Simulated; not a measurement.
# CH3AlGaP: results and run times by method

CH3AlGaP has 7 atoms, and is taken here as neutral and with spin multiplicity 1. A run at the r²SCAN-D4/def2-SVP level (97 basis functions) finished in 7.8 s, on 1 thread of an AMD EPYC (Zen 3). Every run below took under ten seconds.

Neighbour distances: Ga–Al 2.67 Å, Ga–C 2.05 Å, C–P 1.58 Å, Al–H 1.57 to 1.58 Å. Single points, run with an electronic-structure code. Each run used 1 thread of an AMD EPYC (Zen 3).
- r²SCAN-D4 (def2-SVP, 97 functions; no search from other starts): 7.8 s; energy −2547.91964 hartree
- HF (STO-3G, 44 functions): 8.4 s; energy −2515.79102 hartree

No ratio is drawn from the two times, since the runs differ in settings.

The r²SCAN-D4/def2-SVP run was launched with `dft run input.yaml --threads 1 --pin off --max-ram 2610MiB --events-out events.jsonl --progress --plain --runs-dir runs`.

Each time is the wall time of a single run on a host shared with other jobs, which makes it rough. The program was a development build of December 2026, and later builds may differ in speed. Unless noted, its times include a search for a lower state from other starts. The results hold for the settings shown, and need not be converged.
